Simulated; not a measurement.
# Timings for CH3BF2S: PBE, CCSD(T) and more

CH3BF2S (SMILES CSB(F)F) has 8 atoms, and is taken here as neutral and with spin multiplicity 3, which need not be its ground state. A run at the CCSD(T)/def2-SVP level (89 basis functions) took 3.5 min, on 1 thread of an Arm Neoverse V1. Every run below took under five minutes.

Neighbour distances: C–S 1.81 Å, B–S 1.79 Å, B–F 1.32 Å, C–H 1.09 Å. Single points, computed with an electronic-structure code. Settings: def2-SVP (89 functions); unrestricted. Hardware for each run: 1 thread of an Arm Neoverse V1.

| Method | Energy (hartree) | Correlation energy (hartree) | Wall time | Notes |
| --- | --- | --- | --- | --- |
| PBE | −661.78688 | – | 23 s |  |
| revPBE | −662.07895 | – | 24 s |  |
| r²SCAN | −662.08601 | – | 50 s |  |
| HF | −660.30053 | – | 14 s |  |
| B3LYP | −662.25511 | – | 31 s |  |
| CAM-B3LYP | −662.15359 | – | 49 s |  |
| PBE0 | −661.82504 | – | 32 s |  |
| B2PLYP | −661.86014 | – | 41 s | 9 frozen orbitals |
| MP2 | −660.99783 | −0.69731 | 12 s | 9 frozen orbitals |
| RPA@PBE | −661.37019 | −1.13443 | 39 s | 9 frozen orbitals |
| CCSD(T) | −661.05678 | −0.75625 | 3.5 min | 9 frozen orbitals |

No ratio to PBE is drawn for the higher levels, because of different settings or searches for a lower state. MP2 gives 92 % of the correlation energy of CCSD(T).

The CCSD(T) run was launched with `dft run run.yaml --threads 1 --pin off --max-ram 2610MiB --events-out events.jsonl --progress --plain --runs-dir runs`.

Times are wall-clock times, each measured once on a host shared with other jobs, which makes it rough. The times of the program are those of a development build of December 2026. Unless noted, its times include a search for a lower state from other starts. The results hold for the settings shown, and need not be converged.
